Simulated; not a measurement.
# How long does HSE06 take for Pb13Sn3Te16?

The system is a periodic cell of composition Pb13Sn3Te16. A run at the HSE06 level (64 atoms, 1×1×1 k mesh) finished in 54 s, on one NVIDIA GB200 GPU and 8 threads of an Arm Neoverse V2. Every run below took under a minute.

Cell: 64 atoms, edges of 12.837 Å, angles of 90°, 33.05 Å³ per atom. Single point with forces, populations and analysis of states, run with an electronic-structure code. Settings: plane waves to 420 eV with PAW; a 1×1×1 k mesh; no spin polarisation. HSE06 took 54 s on one NVIDIA GB200 GPU and 8 threads of an Arm Neoverse V2. Result: gap 0.68 eV, largest force 0.278 eV/Å.

Starting cell: 64 atoms, space group P1, edges of 12.821 Å, angles of 90°, 32.93 Å³ per atom. Relaxation of the atoms and part of the cell, run with an electronic-structure code. Further output: populations. Settings: plane waves to 420 eV with PAW; a 1×1×1 shifted k mesh; no spin polarisation; symmetry off. PBEsol took 6.3 s on one NVIDIA GB200 GPU and 8 threads of an Arm Neoverse V2. Result: relaxed volume 33.05 Å³/atom, gap 1.10 eV.

The HSE06 run was launched with `dft run in.yaml --threads 8 --pin off --max-ram 118750MiB --runs-dir r --events-out ev --progress --plain --backend cuda --devices 0, --max-vram 170GiB`.

Times are wall-clock times, each measured once on a host shared with other jobs, which makes it rough. Other jobs may have used the GPU too. The program was a development build of December 2026, and later builds may differ in speed. Gaps are read on the k mesh, which can miss the band edges. Results belong to these settings; their convergence is not shown here.
